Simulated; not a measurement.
# What HF and r²SCAN cost for InSiPH3

InSiPH3 (SMILES [SiH][In][PH2]) has 6 atoms, and is taken here as neutral and with spin multiplicity 2. A run at the r²SCAN-D4/def2-SVP level (77 basis functions) finished in 7.2 s, on 1 thread of an Arm Neoverse V1.

Neighbour distances: In–P 2.70 Å, In–Si 2.80 Å, P–H 1.39 Å, Si–H 1.53 Å. Single points, computed with an electronic-structure code. Settings: unrestricted. Each one ran with 1 thread of an Arm Neoverse V1.
- r²SCAN-D4 (def2-SVP, 77 functions; no search from other starts; core potential): 7.2 s; energy −822.52430 hartree
- HF (STO-3G, 48 functions): 4.5 s; energy −6307.02156 hartree

No ratio is drawn from the two times, since the runs differ in settings. ⟨S²⟩ of the unrestricted determinant reaches 0.94, against 0.75 for a pure spin state.

The r²SCAN-D4/def2-SVP run was launched with `dft run input.yaml --threads 1 --pin off --max-ram 2610MiB --events-out events.jsonl --progress --plain --runs-dir runs`.

Each time is the wall time of a single run on a host shared with other jobs, which makes it rough. The times of the program are those of a development build of December 2026. Unless noted, its times include a search for a lower state from other starts. The results hold for the settings shown, and need not be converged.
